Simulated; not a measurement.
# What BLYP and CCSD(T) cost for CH6BFGeSi

CH6BFGeSi (SMILES F[B]1C[SiH2][GeH2]1) has 11 atoms, and is taken here as neutral and with spin multiplicity 1. A run at the CCSD(T)/def2-TZVPP level (267 basis functions) took 4.6 min, on 4 threads of a virtual AMD Turin. Every run below took under five minutes.

Neighbour distances include: Ge–Si 2.39 Å, B–Ge 2.11 Å, Si–C 1.91 Å, B–F 1.32 Å. Single points, run with an electronic-structure code. Hardware for each run: 4 threads of a virtual AMD Turin.

| Method | Basis | Energy (hartree) | Correlation energy (hartree) | HOMO–LUMO gap (eV) | Dipole (D) | Wall time | Notes |
| --- | --- | --- | --- | --- | --- | --- | --- |
| BLYP-D4 | def2-TZVPP (267 functions) | −2533.03844 | – | 3.51 | – | 3.0 s |  |
| revPBE-D4 | def2-TZVPP (267 functions) | −2532.76840 | – | 3.52 | – | 2.8 s |  |
| B97M-V | def2-TZVPP (267 functions) | −2532.53706 | – | 3.96 | – | 10 s |  |
| r²SCAN-D4 | def2-TZVPP (267 functions) | −2532.90276 | – | 3.96 | 0.93 | 6.0 s | also forces |
| HSE06-D4 | def2-TZVPP (267 functions) | −2532.44771 | – | 4.70 | – | 6.6 s |  |
| PBE0-D4 | def2-TZVPP (267 functions) | −2532.46288 | – | 5.47 | – | 5.5 s |  |
| r²SCANh-D4 | def2-TZVPP (267 functions) | −2532.88647 | – | 4.68 | – | 6.5 s |  |
| B2PLYP | def2-TZVPP (267 functions) | −2532.40759 | – | – | – | 9.1 s | 17 frozen orbitals |
| MP2 | def2-QZVPP (510 functions) | −2531.15948 | −1.20590 | – | – | 24 s | 17 frozen orbitals |
| RPA@PBE | def2-TZVPP (267 functions) | −2531.28735 | −1.46888 | – | – | 6.0 s | 17 frozen orbitals |
| CCSD(T) | def2-TZVPP (267 functions) | −2530.86480 | −0.96887 | – | – | 4.6 min | 17 frozen orbitals |

With matching settings and hardware, B2PLYP/def2-TZVPP took about 3.0 times as long as BLYP-D4/def2-TZVPP, RPA@PBE/def2-TZVPP about 2.0 times and CCSD(T)/def2-TZVPP about 92 times. No ratio to BLYP-D4/def2-TZVPP is drawn for r²SCAN-D4/def2-TZVPP or MP2/def2-QZVPP, since the runs differ in settings.

Times are wall-clock times, each measured once on a host shared with other jobs, which makes it rough. The program was a development build of December 2026, and later builds may differ in speed. Unless noted, its times include a search for a lower state from other starts. The results hold for the settings shown, and need not be converged.
